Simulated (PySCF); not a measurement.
# C2H12BGeNSi: results and run times by method

C2H12BGeNSi (SMILES CB(C)[SiH2][NH][GeH3]) has 18 atoms, and is taken here as neutral and with spin multiplicity 1. An NMR calculation at the PBE0/pcSseg-1 level (193 basis functions) needed 41 s in PySCF, on 1 thread of an Arm Neoverse V1. Every run below took under a minute.

Neighbour distances include: Ge–N 1.80 Å, Si–N 1.75 Å, B–Si 1.97 Å, B–C 1.57 Å. NMR calculations, computed with PySCF 2.14.0 (with in-house routines). Settings: pcSseg-1 (193 functions); density fitting. Hardware for each run: 1 thread of an Arm Neoverse V1.
- revPBE: 40 s; mean C shielding 155.7 ppm, mean H shielding 28.98 ppm, HOMO–LUMO gap 3.00 eV
- PBE0 (also field gradients and fields on a grid): 41 s; mean C shielding 160.5 ppm, mean H shielding 29.02 ppm, HOMO–LUMO gap 5.22 eV

No ratio is drawn from the two times, since the runs differ in settings.

Each time is the wall time of a single run on a host shared with other jobs, which makes it rough. Results belong to these settings; their convergence is not shown here.
